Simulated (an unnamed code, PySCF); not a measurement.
# How long does ωB97X-D take for C3H10Si3?

C3H10Si3 (SMILES [SiH3]C#C[SiH2]C[SiH3]) has 16 atoms, and is taken here as neutral and with spin multiplicity 1. An NMR calculation at the ωB97X-D/pcSseg-1 level (173 basis functions) needed 61 s in PySCF, on 1 thread of an AMD EPYC.

Neighbour distances: Si–C 1.85 to 1.90 Å, C–C 1.21 Å, Si–H 1.46 to 1.47 Å, C–H 1.09 Å. Single points, computed with the unnamed code. Each run used 4 threads of an Arm Neoverse V1.

| Method | Basis | Energy (hartree) | Notes |
| --- | --- | --- | --- |
| r²SCAN-D4 | def2-SVP (146 functions) | −988.24450 | no search from other starts |
| HF | STO-3G (52 functions) | −974.83279 |  |

Another geometry was used too. Neighbour distances: Si–C 1.83 to 1.89 Å, C–C 1.22 Å, Si–H 1.49 to 1.50 Å, C–H 1.10 Å. NMR calculation, computed with PySCF 2.14.0 (with in-house routines). Settings: pcSseg-1 (173 functions); density fitting. ωB97X-D took 61 s on 1 thread of an AMD EPYC. Result: mean C shielding 111.4 ppm, mean H shielding 28.10 ppm, HOMO–LUMO gap 10.98 eV.

The r²SCAN-D4/def2-SVP run was launched with `dft run input.yaml --threads 4 --pin off --max-ram 7830MiB --events-out events.jsonl --progress --plain --runs-dir runs`.

Each time is the wall time of a single run on a host shared with other jobs, which makes it rough. The unnamed code was a development build of December 2026. The results hold for the settings shown, and need not be converged.
